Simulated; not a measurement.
# How long does CCSD(T) take for InAlH3Cl?

InAlH3Cl (SMILES [AlH2][InH][Cl]) has 6 atoms, and is taken here as neutral and with spin multiplicity 1. A run at the CCSD(T)/def2-TZVPP level (176 basis functions) needed 42 s, on 2 threads of an Intel Xeon Platinum 8375C (Ice Lake). Every run below took under a minute.

Neighbour distances: In–Cl 2.38 Å, In–Al 2.66 Å, In–H 1.72 Å, Al–H 1.59 Å. Single points, computed with an electronic-structure code. Settings: core potential. Hardware for each run: 2 threads of an Intel Xeon Platinum 8375C (Ice Lake).

| Method | Basis | Energy (hartree) | Correlation energy (hartree) | HOMO–LUMO gap (eV) | Dipole (D) | Wall time | Notes |
| --- | --- | --- | --- | --- | --- | --- | --- |
| LDA | def2-TZVPP (176 functions) | −891.72803 | – | 2.90 | – | 1.3 s |  |
| BLYP-D4 | def2-TZVPP (176 functions) | −894.57951 | – | 3.01 | – | 2.7 s |  |
| B97M-V | def2-TZVPP (176 functions) | −894.45134 | – | 3.43 | – | 8.0 s |  |
| r²SCAN-D4 | def2-TZVPP (176 functions) | −894.63068 | – | 3.53 | 3.40 | 5.0 s | also forces |
| CAM-B3LYP-D4 | def2-TZVPP (176 functions) | −894.61831 | – | 6.95 | – | 4.7 s |  |
| HSE06-D4 | def2-TZVPP (176 functions) | −894.33759 | – | 4.06 | – | 4.2 s |  |
| PBE0-D4 | def2-TZVPP (176 functions) | −894.35327 | – | 4.81 | – | 3.3 s |  |
| PBE-QIDH | def2-TZVPP (176 functions) | −893.97144 | – | – | – | 7.0 s | 14 frozen orbitals |
| MP2 | def2-QZVPP (312 functions) | −893.22299 | −0.76656 | – | – | 23 s | 14 frozen orbitals |
| RPA@PBE | def2-TZVPP (176 functions) | −893.28824 | −0.90342 | – | – | 6.5 s | 14 frozen orbitals |
| CCSD(T) | def2-TZVPP (176 functions) | −893.04043 | −0.60511 | – | – | 42 s | 14 frozen orbitals |

With matching settings and hardware, PBE-QIDH/def2-TZVPP took about 5.4 times as long as LDA/def2-TZVPP, RPA@PBE/def2-TZVPP about 5.0 times and CCSD(T)/def2-TZVPP about 32 times. No ratio to LDA/def2-TZVPP is drawn for r²SCAN-D4/def2-TZVPP or MP2/def2-QZVPP, since the runs differ in settings.

The CCSD(T)/def2-TZVPP run was launched with `dft run in.yaml --threads 2 --pin off --events-out ev --progress --plain --max-ram 4352MiB`.

Times are wall-clock times, each measured once on a host shared with other jobs, which makes it rough. The times of the program are those of a development build of December 2026. Unless noted, its times include a search for a lower state from other starts. Results belong to these settings; their convergence is not shown here.
